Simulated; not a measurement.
What PBE and r²SCAN cost for Hf3ZnN

The system is a crystal of composition Hf3ZnN. A run at the r²SCAN level (10 atoms, 12×12×4 k mesh) needed 3.3 min, on 2 threads of an Intel Xeon Platinum 8259CL (Cascade Lake).

Cell: 10 atoms, space group Cmcm, edges of 5.841, 5.841 and 8.744 Å, angles of 90°, 90° and 147.1°, 16.19 Å³ per atom. Single points with forces and stress, run with an electronic-structure code. Settings: no spin polarisation.

Method  Basis        k mesh   Gap (eV)  Pressure (GPa)  Largest force (eV/Å)  Wall time  Hardware                                              Notes
PBE     PAW, 420 eV  6×6×2    none      3.7             0.065                 25 s       1 thread, Arm Neoverse V2
r²SCAN  PAW, 500 eV  12×12×4  none      1.2             0.096                 3.3 min    2 threads, Intel Xeon Platinum 8259CL (Cascade Lake)  also populations and fields on a grid

No cost ratio is given, since the runs differ in hardware and settings.

The r²SCAN run was launched with:
    dft run input.yaml --threads 2 --pin off --max-ram 3584MiB --backend cpu --events-out ev --progress --plain --runs-dir out

Times are wall-clock times, each measured once on a shared host, where other jobs can slow it. The program was a development build of December 2026, and later builds may differ in speed. The results hold for the settings shown, and need not be converged.
